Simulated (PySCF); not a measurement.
# C7H11FO at 4 levels of theory: results, times and hardware

C7H11FO (SMILES O=C(F)C1CCCCC1) has 20 atoms, and is taken here as neutral and with spin multiplicity 1. An NMR calculation at the PBE0/pcSseg-1 level (208 basis functions) needed 28 s in PySCF, on 1 thread of an Arm Neoverse V2. Every run below took under a minute.

Neighbour distances: C–F 1.35 Å, C–O 1.18 Å, C–C 1.51 to 1.53 Å, C–H 1.10 to 1.11 Å. NMR calculations, run with PySCF 2.14.0 (with in-house routines). Settings: pcSseg-1 (208 functions); density fitting.
- KT3: 42 s on 1 thread of an Intel Xeon 6975P-C (Granite Rapids); mean C shielding 132.4 ppm, mean H shielding 29.62 ppm, HOMO–LUMO gap 5.72 eV
- PBE0 (continuum solvent, chloroform): 28 s on 1 thread of an Arm Neoverse V2; mean C shielding 134.1 ppm, mean H shielding 29.61 ppm, HOMO–LUMO gap 8.24 eV
- WP04 (continuum solvent, chloroform): 31 s on 1 thread of an Arm Neoverse V2; mean C shielding 120.1 ppm, mean H shielding 29.95 ppm, HOMO–LUMO gap 7.04 eV
- ωB97X-D (continuum solvent, chloroform): 39 s on 1 thread of an Arm Neoverse V2; mean C shielding 134.6 ppm, mean H shielding 29.77 ppm, HOMO–LUMO gap 12.02 eV

No ratio to KT3 is drawn for PBE0, WP04 or ωB97X-D, since the runs differ in hardware and settings.

Times are wall-clock times, each measured once on a host shared with other jobs, which makes it rough. The results hold for the settings shown, and need not be converged.
